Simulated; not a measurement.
HSe at 13 levels of theory: results, times and hardware

HSe has 2 atoms, and is taken here with a charge of +1 and with spin multiplicity 3, which need not be its ground state. A run at the full CI/aug-cc-pVDZ level (45 basis functions) took 34 s, on 1 thread of an Arm Neoverse V2. Every run below took under a minute.

Neighbour distances: Se–H 1.49 Å. Single points, run with an electronic-structure code.

Method    Basis                       Energy (hartree)  Correlation energy (hartree)  Wall time  Hardware                         Notes
PBE       cc-pVTZ (57 functions)      −2401.43691       –                             0.63 s     1 thread, Intel Xeon at 2.6 GHz  unrestricted
r²SCAN    cc-pVTZ (57 functions)      −2401.78740       –                             1.4 s      1 thread, Intel Xeon at 2.6 GHz  unrestricted
HF        cc-pVTZ (57 functions)      −2400.13747       –                             0.51 s     1 thread, Intel Xeon at 2.6 GHz  unrestricted
B3LYP     cc-pVTZ (57 functions)      −2401.83665       –                             0.90 s     1 thread, Intel Xeon at 2.6 GHz  unrestricted
PBE0      cc-pVTZ (57 functions)      −2401.51650       –                             0.96 s     1 thread, Intel Xeon at 2.6 GHz  unrestricted
ωB97M-V   cc-pVTZ (57 functions)      −2401.66487       –                             3.0 s      1 thread, Intel Xeon at 2.6 GHz  unrestricted
B2PLYP    cc-pVTZ (57 functions)      −2401.38845       –                             1.2 s      1 thread, Intel Xeon at 2.6 GHz  14 frozen orbitals; unrestricted
MP2       6-31G (31 functions)        −2399.94875       −0.22580                      0.30 s     1 thread, Intel Xeon at 2.6 GHz  no frozen orbitals; restricted open-shell
RPA@PBE   cc-pVTZ (57 functions)      −2400.33312       −0.21163                      0.90 s     1 thread, Intel Xeon at 2.6 GHz  14 frozen orbitals; unrestricted
CCSD(T)   cc-pVTZ (57 functions)      −2400.26340       −0.12593                      0.87 s     1 thread, Intel Xeon at 2.6 GHz  14 frozen orbitals; unrestricted
CCSDT(Q)  cc-pVTZ (57 functions)      −2400.26415       −0.12668                      11 s       1 thread, Intel Xeon at 2.6 GHz  14 frozen orbitals; unrestricted
CCSDTQ    STO-3G (19 functions)       −2373.87654       −0.02350                      0.66 s     1 thread, Intel Xeon at 2.6 GHz  14 frozen orbitals; restricted open-shell
full CI   aug-cc-pVDZ (45 functions)  −2400.16532       –                             34 s       1 thread, Arm Neoverse V2        14 frozen orbitals; restricted open-shell

No ratio to PBE/cc-pVTZ is drawn for the higher levels, because of different hardware or settings or searches for a lower state. CCSDT(Q)/cc-pVTZ lies 0.75 millihartree below CCSD(T)/cc-pVTZ.

The full CI/aug-cc-pVDZ run was launched with:
    dft run in.yaml --threads 1 --pin off --events-out ev --progress --plain --max-ram 2393MiB

Each time is the wall time of a single run on a host shared with other jobs, which makes it rough. The times of the program are those of a development build of December 2026. Unless noted, its times include a search for a lower state from other starts. Results belong to these settings; their convergence is not shown here.
